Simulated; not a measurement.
CdSiH3OCl: results and run times by method

CdSiH3OCl has 7 atoms, and is taken here with a charge of +1 and with spin multiplicity 2. A run at the MP2/def2-SVP level (96 basis functions) finished in 8.5 s, on 4 threads of an Arm Neoverse V1.

Neighbour distances: Cd–Cl 2.26 Å, Cd–O 1.95 Å, Si–O 1.63 Å, Si–H 1.49 Å. Single points, run with an electronic-structure code. Settings: core potential. Hardware for each run: 4 threads of an Arm Neoverse V1.

Method   Basis                       Energy (hartree)  Correlation energy (hartree)  Wall time  Notes
PBE0-DH  def2-TZVPD (196 functions)  −993.80161        –                             23 s       11 frozen orbitals; unrestricted
MP2      def2-SVP (96 functions)     −992.04949        −0.73226                      8.5 s      11 frozen orbitals; restricted open-shell

No cost ratio is given, since the runs differ in settings.

Another geometry was used too. Neighbour distances: Cd–Cl 2.27 Å, Cd–O 1.96 Å, Si–O 1.65 Å, Si–H 1.49 to 1.50 Å. Single point, run with an electronic-structure code. Settings: def2-TZVPD (196 functions); unrestricted; core potential. PBE0 took 45 s on 2 threads of an Arm Neoverse V2. Result: energy −993.89211 hartree.

The MP2/def2-SVP run was launched with:
    dft run in.yaml --threads 4 --pin off --events-out ev --progress --plain --max-ram 10444MiB

Times are wall-clock times, each measured once on a host shared with other jobs, which makes it rough. The program was a development build of December 2026, and later builds may differ in speed. Unless noted, its times include a search for a lower state from other starts. The results hold for the settings shown, and need not be converged.
